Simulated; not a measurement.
# AlSi127C128: results and run times by method

The system is a supercell of composition AlSi127C128 with a charge of +1 per cell. A run at the HSE06 level (256 atoms, 1×1×1 shifted k mesh) finished in 3.3 min, on one NVIDIA GB200 GPU and 8 threads of an Arm Neoverse V2.

Cell: 256 atoms, edges of 12.312, 10.663 and 20.152 Å, angles of 90°, 10.33 Å³ per atom. Single point with forces, populations and analysis of states, run with an electronic-structure code. Settings: plane waves to 420 eV with PAW; a 1×1×1 shifted k mesh; no spin polarisation; symmetry off. HSE06 took 3.3 min on one NVIDIA GB200 GPU and 8 threads of an Arm Neoverse V2. Result: largest force 0.125 eV/Å.

At one k point in this cell, the results of HSE06 may be off.

Starting cell: 256 atoms, edges of 12.312, 10.663 and 20.152 Å, angles of 90°, 10.33 Å³ per atom. Its atoms' positions may differ from those above. Relaxation of the atoms, run with an electronic-structure code. Further output: populations. Settings: plane waves to 420 eV with PAW; a 1×1×1 shifted k mesh; no spin polarisation; symmetry off. PBEsol took 11 s on one NVIDIA GB200 GPU and 8 threads of an Arm Neoverse V2. Result: gap 0.11 eV.

The HSE06 run was launched with `dft run in.yaml --threads 8 --pin off --max-ram 118750MiB --runs-dir r --events-out ev --progress --plain --backend cuda --devices 0, --max-vram 170GiB`.

Times are wall-clock times, each measured once on a host shared with other jobs, which makes it rough. Other jobs may have used the GPU too. The times of the program are those of a development build of December 2026. Gaps lie between the cell's highest filled and lowest empty level on the k mesh. Results belong to these settings; their convergence is not shown here.
